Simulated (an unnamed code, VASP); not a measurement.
# Timings for Ir2S: r²SCAN

The system is a crystal of composition Ir2S. A relaxation of cell and atoms at the r²SCAN level (6 atoms, 6×6×2 k mesh) needed 1.7 h in VASP, with 1 MPI rank on an Intel Xeon Platinum 8488C (Sapphire Rapids).

Starting cell: 6 atoms, space group P6_3/mmc, edges of 3.030, 3.030 and 10.520 Å, angles of 90°, 90° and 120°, 13.94 Å³ per atom. Relaxation of cell and atoms, computed with VASP 6.6.1. Further output: populations. Settings: plane waves to 550 eV with PAW (Ir, S); a 6×6×2 k mesh; spin-polarised. r²SCAN took 1.7 h with 1 MPI rank on an Intel Xeon Platinum 8488C (Sapphire Rapids). Result: relaxed volume 15.16 Å³/atom, no gap.

The time of r²SCAN includes a first relaxation with PBE, which took 47 min.

Starting cell: 6 atoms, space group P6_3/mmc, edges of 2.998, 2.998 and 10.451 Å, angles of 90°, 90° and 120°, 13.56 Å³ per atom. Relaxation of cell and atoms, computed with the unnamed code. Settings: plane waves to 420 eV with PAW; a 6×6×2 k mesh; no spin polarisation; PBEsol. Result: relaxed volume 14.78 Å³/atom, no gap.

Each step of the r²SCAN run was launched with `mpirun -np 1 vasp_std > vasp.out`.

Times are wall-clock times, each measured once on a shared host, where other jobs can slow it. The unnamed code was a development build of December 2026. The results hold for the settings shown, and need not be converged.
